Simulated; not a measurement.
# How long does r²SCAN take for LaSeF?

The system is a crystal of composition LaSeF. A relaxation of cell and atoms at the r²SCAN level (6 atoms, 6×6×4 k mesh) took 56 s, on 1 thread of an Arm Neoverse V2. Every run below took under a minute.

Starting cell: 6 atoms, space group P6_3/mmc, edges of 4.221, 4.221 and 8.228 Å, angles of 90°, 90° and 120°, 21.16 Å³ per atom. Relaxations of cell and atoms, run with an electronic-structure code. Settings: no spin polarisation. Hardware for each run: 1 thread of an Arm Neoverse V2.

| Method | Basis | k mesh | Relaxed volume (Å³/atom) | Gap (eV) | Wall time |
| --- | --- | --- | --- | --- | --- |
| PBE | PAW, 420 eV | 9×9×4 | 21.43 | 1.74 | 49 s |
| r²SCAN | PAW, 500 eV | 6×6×4 | 21.23 | 2.14 | 56 s |

No ratio is drawn from the two times, since the runs differ in settings.

The r²SCAN run was launched with `dft run input.yaml --threads 1 --pin off --max-ram 2560MiB --backend cpu --events-out ev --progress --plain --runs-dir out`.

Times are wall-clock times, each measured once on a host shared with other jobs, which makes it rough. The program was a development build of December 2026, and later builds may differ in speed. Gaps are read on the k mesh, which can miss the band edges. The results hold for the settings shown, and need not be converged.
